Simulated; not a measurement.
# What PBE and HSE06 cost for Cd15InTe16

The system is a supercell of composition Cd15InTe16. A run at the HSE06 level (32 atoms, 1×1×1 shifted k mesh) finished in 76 s, on one NVIDIA H100 GPU and 2 threads of an AMD EPYC 7R13 (Zen 3), building on an earlier run. Every run below took under five minutes.

Cell: 32 atoms, edges of 11.356 Å, angles of 109.5°, 35.23 Å³ per atom. Single points with forces, computed with an electronic-structure code. Settings: a 1×1×1 shifted k mesh; spin-polarised; total moment held. Each run used one NVIDIA H100 GPU and 2 threads of an AMD EPYC 7R13 (Zen 3).

| Method | Basis | Gap (eV) | Largest force (eV/Å) | Net moment (μB) | Wall time | Notes |
| --- | --- | --- | --- | --- | --- | --- |
| LDA | PAW (an earlier set), 420 eV | 0.09 | 0.032 | 1.00 | 5.1 s |  |
| PBE | PAW (an earlier set), 550 eV | 0.15 | 0.019 | 1.00 | 4.8 s |  |
| r²SCAN | PAW (an earlier set), 500 eV | 0.33 | 0.054 | 1.00 | 7.9 s |  |
| HSE06 | PAW (an earlier set), 420 eV | – | 0.059 | – | 76 s | started from an earlier run; also populations, field gradients and analysis of states |

No ratio to PBE is drawn for r²SCAN or HSE06, since the runs differ in settings. At one k point in this cell, the results of HSE06 may be off.

Each time is the wall time of a single run on a host shared with other jobs, which makes it rough. Other jobs may have used the GPU too. The program was a development build of December 2026, and later builds may differ in speed. With spin, its times can include a search for a lower state. Gaps lie between the cell's highest filled and lowest empty level on the k mesh. The results hold for the settings shown, and need not be converged.
